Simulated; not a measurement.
The cost of calculations on TiNH4OCl3

TiNH4OCl3 has 10 atoms, and is taken here as neutral and with spin multiplicity 1. A geometry optimisation at the PBE0/def2-SVP level (133 basis functions) finished in 57 s, on 4 threads of an Arm Neoverse V1. Every run below took under a minute.

Neighbour distances at the start: Ti–Cl 2.16 to 2.20 Å, Ti–N 1.98 Å, O–H 0.96 to 0.98 Å, N–H 1.02 Å. No bond of normal length joins TiNH2Cl3 and H2O, which come within 2.14 Å. Geometry optimisation, run with an electronic-structure code. Settings: def2-SVP (133 functions). PBE0 took 57 s on 4 threads of an Arm Neoverse V1. Result: energy −2361.26374 hartree, dipole 4.19 D.

Neighbour distances at the start: Ti–Cl 2.15 to 2.33 Å, Ti–N 1.81 Å, O–H 1.00 to 1.01 Å, N–H 1.03 Å. No bond of normal length joins TiNH2Cl3 and H2O, which come within 2.12 Å. Geometry optimisation, run with an electronic-structure code. Settings: def2-SVP (133 functions). LDA took 16 s on 4 threads of an Arm Neoverse V2. Result: energy −2354.58730 hartree, dipole 3.28 D.

The PBE0 run was launched with:
    dft run input.yaml --threads 4 --pin off --max-ram 5120MiB --backend cpu --events-out ev --progress --plain --runs-dir out

Times are wall-clock times, each measured once on a host shared with other jobs, which makes it rough. The program was a development build of December 2026, and later builds may differ in speed. Unless noted, its times include a search for a lower state from other starts. The results hold for the settings shown, and need not be converged.
